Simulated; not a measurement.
CH8SSi: results and run times by method

CH8SSi has 11 atoms, and is taken here as neutral and with spin multiplicity 1. A run at the CCSD(T)/def2-TZVPP level (227 basis functions) took 46 s, on 4 threads of an Arm Neoverse V2.

Neighbour distances include: Si–S 2.53 Å, Si–C 1.86 Å, S–H 1.34 Å, Si–H 1.48 to 1.73 Å. No bond of normal length joins CH7SSi and H, which come within 0.94 Å. The geometry comes from a search for a transition state. Single points, computed with an electronic-structure code. Hardware for each run: 4 threads of an Arm Neoverse V2.

Method     Basis                       Energy (hartree)  Correlation energy (hartree)  HOMO–LUMO gap (eV)  Wall time  Notes
LDA        def2-TZVPP (227 functions)  −727.59739        –                             –                   0.95 s
PBE-D4     def2-TZVPP (227 functions)  −730.18168        –                             –                   1.5 s
B97M-V     def2-TZVPP (227 functions)  −730.38789        –                             –                   6.5 s
r²SCAN-D4  def2-TZVPP (227 functions)  −730.48306        –                             –                   3.1 s
HF         STO-3G (31 functions)       −720.61801        –                             –                   0.10 s
B3LYP-D4   def2-TZVPP (227 functions)  −730.62205        –                             –                   1.9 s
PBE0-D4    def2-TZVPP (227 functions)  −730.25084        –                             5.99                2.1 s
ωB97M-V    def2-TZVPP (227 functions)  −730.46516        –                             –                   6.0 s
PBE-QIDH   def2-TZVPP (227 functions)  −730.06565        –                             –                   3.8 s      11 frozen orbitals
MP2        def2-QZVPP (437 functions)  −729.52418        −0.58145                      –                   15 s       11 frozen orbitals
RPA@PBE    def2-TZVPP (227 functions)  −729.85426        −0.98006                      –                   3.2 s      11 frozen orbitals
CCSD(T)    def2-TZVPP (227 functions)  −729.54109        −0.62143                      –                   46 s       11 frozen orbitals

With matching settings and hardware, PBE-QIDH/def2-TZVPP took about 2.5 times as long as PBE-D4/def2-TZVPP, RPA@PBE/def2-TZVPP about 2.1 times and CCSD(T)/def2-TZVPP about 31 times. No ratio to PBE-D4/def2-TZVPP is drawn for MP2/def2-QZVPP, since the runs differ in settings.

The CCSD(T)/def2-TZVPP run was launched with:
    dft run in.yaml --threads 4 --pin off --events-out ev --progress --plain --max-ram 9574MiB

Each time is the wall time of a single run on a host shared with other jobs, which makes it rough. The times of the program are those of a development build of December 2026. Unless noted, its times include a search for a lower state from other starts. Results belong to these settings; their convergence is not shown here.
